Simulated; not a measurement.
# What r²SCAN and CCSD(T) cost for CH4SeSn

CH4SeSn (SMILES [CH3][Sn]#[SeH]) has 7 atoms, and is taken here as neutral and with spin multiplicity 1. A run at the CCSD(T)/def2-TZVP level (153 basis functions) finished in 44 s, on 2 threads of an Arm Neoverse V2. Every run below took under a minute.

Neighbour distances: Sn–Se 2.57 Å, Sn–C 2.21 Å, Se–H 1.47 Å, C–H 1.10 Å. Single points, computed with an electronic-structure code. Settings: core potential. Each run used 2 threads of an Arm Neoverse V2.

| Method | Basis | Energy (hartree) | Correlation energy (hartree) | HOMO–LUMO gap (eV) | Dipole (D) | Wall time | Notes |
| --- | --- | --- | --- | --- | --- | --- | --- |
| PBE0 | def2-TZVPD (186 functions) | −2656.08649 | – | 4.09 | 1.88 | 5.4 s | also forces |
| CCSD(T) | def2-TZVP (153 functions) | −2654.23363 | −0.79586 | – | – | 44 s | 14 frozen orbitals |

No ratio is drawn from the two times, since the runs differ in settings.

Another geometry was used too. Neighbour distances: Sn–Se 2.56 Å, Sn–C 2.25 Å, Se–H 1.43 Å, C–H 1.09 Å. Single point, run with an electronic-structure code. Settings: def2-SVP (92 functions); no search from other starts; core potential. r²SCAN-D4 took 1.2 s on 2 threads of an Arm Neoverse V2. Result: energy −2656.11512 hartree.

The CCSD(T)/def2-TZVP run was launched with `dft run input.yaml --threads 2 --pin off --max-ram 4350MiB --events-out events.jsonl --progress --plain --runs-dir runs`.

Times are wall-clock times, each measured once on a shared host, where other jobs can slow it. The program was a development build of December 2026, and later builds may differ in speed. Unless noted, its times include a search for a lower state from other starts. The results hold for the settings shown, and need not be converged.
